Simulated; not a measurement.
# Timings for CH3MgSi: PBE, CCSD(T) and more

CH3MgSi has 6 atoms, and is taken here as neutral and with spin multiplicity 2. A run at the CCSD(T)/def2-TZVPP level (147 basis functions) took 88 s, on 2 threads of an Arm Neoverse V1. Every run below took under five minutes.

Neighbour distances: Si–C 1.70 Å, Mg–C 2.07 Å, Si–H 1.49 Å, C–H 1.09 Å. Single points, run with an electronic-structure code. Settings: def2-TZVPP (147 functions); unrestricted. Each run used 2 threads of an Arm Neoverse V1.

| Method | Energy (hartree) | Correlation energy (hartree) | Wall time | Notes |
| --- | --- | --- | --- | --- |
| PBE-D4 | −529.09055 | – | 3.2 s |  |
| r²SCAN-D4 | −529.33716 | – | 8.5 s |  |
| B3LYP-D4 | −529.46925 | – | 3.9 s |  |
| PBE0-D4 | −529.13885 | – | 4.8 s |  |
| ωB97M-V | −529.35219 | – | 14 s |  |
| CCSD(T) | −528.61701 | −0.51802 | 88 s | 7 frozen orbitals |

No ratio to PBE-D4 is drawn for the higher levels, because of different settings or searches for a lower state. ⟨S²⟩ of the unrestricted determinant reaches 0.94, against 0.75 for a pure spin state.

The CCSD(T) run was launched with `dft run in.yaml --threads 2 --pin off --events-out ev --progress --plain --max-ram 4352MiB`.

Times are wall-clock times, each measured once on a host shared with other jobs, which makes it rough. The program was a development build of December 2026, and later builds may differ in speed. Unless noted, its times include a search for a lower state from other starts. Results belong to these settings; their convergence is not shown here.
